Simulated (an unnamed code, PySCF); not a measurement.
# The cost of calculations on C7H10

C7H10 (SMILES C=CC(C=C)=CC) has 17 atoms, and is taken here as neutral and with spin multiplicity 1. A run at the CCSD(T)/def2-TZVPP level (357 basis functions) finished in 20 s in the unnamed code, on one NVIDIA H100 GPU and 2 threads of an AMD EPYC 7R13 (Zen 3).

Neighbour distances: C–C 1.33 to 1.49 Å, C–H 1.08 to 1.10 Å. Single points, run with the unnamed code. Each run used one NVIDIA H100 GPU and 2 threads of an AMD EPYC 7R13 (Zen 3).

| Method | Basis | Energy (hartree) | Correlation energy (hartree) | HOMO–LUMO gap (eV) | Dipole (D) | Wall time | Notes |
| --- | --- | --- | --- | --- | --- | --- | --- |
| LDA | def2-TZVPP (357 functions) | −270.23293 | – | 3.54 | – | 2.1 s |  |
| BLYP-D4 | def2-TZVPP (357 functions) | −272.69817 | – | 3.57 | – | 2.2 s |  |
| B97M-V | def2-TZVPP (357 functions) | −272.81653 | – | 3.95 | – | 2.9 s |  |
| r²SCAN-D4 | def2-TZVPP (357 functions) | −272.63432 | – | 3.87 | 0.84 | 2.9 s | also forces |
| HSE06-D4 | def2-TZVPP (357 functions) | −272.45491 | – | 4.68 | – | 4.1 s |  |
| PBE0-D4 | def2-TZVPP (357 functions) | −272.47227 | – | 5.44 | – | 2.1 s |  |
| r²SCANh-D4 | def2-TZVPP (357 functions) | −272.62271 | – | 4.56 | – | 4.1 s |  |
| PBE-QIDH | def2-TZVPP (357 functions) | −272.41565 | – | – | – | 6.5 s | 7 frozen orbitals |
| MP2 | def2-QZVPP (699 functions) | −272.16429 | −1.21546 | – | – | 7.5 s | 7 frozen orbitals |
| RPA@PBE | def2-TZVPP (357 functions) | −272.75912 | −1.88853 | – | – | 3.0 s | 7 frozen orbitals |
| CCSD(T) | def2-TZVPP (357 functions) | −272.19294 | −1.25611 | – | – | 20 s | 7 frozen orbitals |

No ratio to LDA/def2-TZVPP is drawn for the higher levels, because of different settings or a GPU on a shared host.

Another geometry was used too. Neighbour distances: C–C 1.32 to 1.49 Å, C–H 1.08 to 1.25 Å. The geometry need not be a minimum. Single points, computed with PySCF 2.14.0. Settings: 6-31G* (118 functions). Each one ran with 1 thread of an Arm Neoverse V2.

| Method | Energy (hartree) | HOMO–LUMO gap (eV) | Dipole (D) | Notes |
| --- | --- | --- | --- | --- |
| PBE | −272.29801 | 3.62 | 0.52 |  |
| r²SCAN | −272.49979 | 3.90 | 0.50 |  |
| PBE0 | −272.33993 | 5.52 | 0.48 |  |
| B2PLYP | −272.34070 | – | – | 7 frozen orbitals |

The CCSD(T)/def2-TZVPP run was launched with `dft run in.yaml --threads 2 --pin off --events-out ev --progress --plain --max-ram 22528MiB --backend cuda --devices 0, --max-vram 18GiB`.

Times are wall-clock times, each measured once on a shared host, where other jobs can slow it. Other jobs may have used the GPU too. The unnamed code was a development build of December 2026, and later builds may differ in speed. Unless noted, its times include a search for a lower state from other starts. The results hold for the settings shown, and need not be converged.
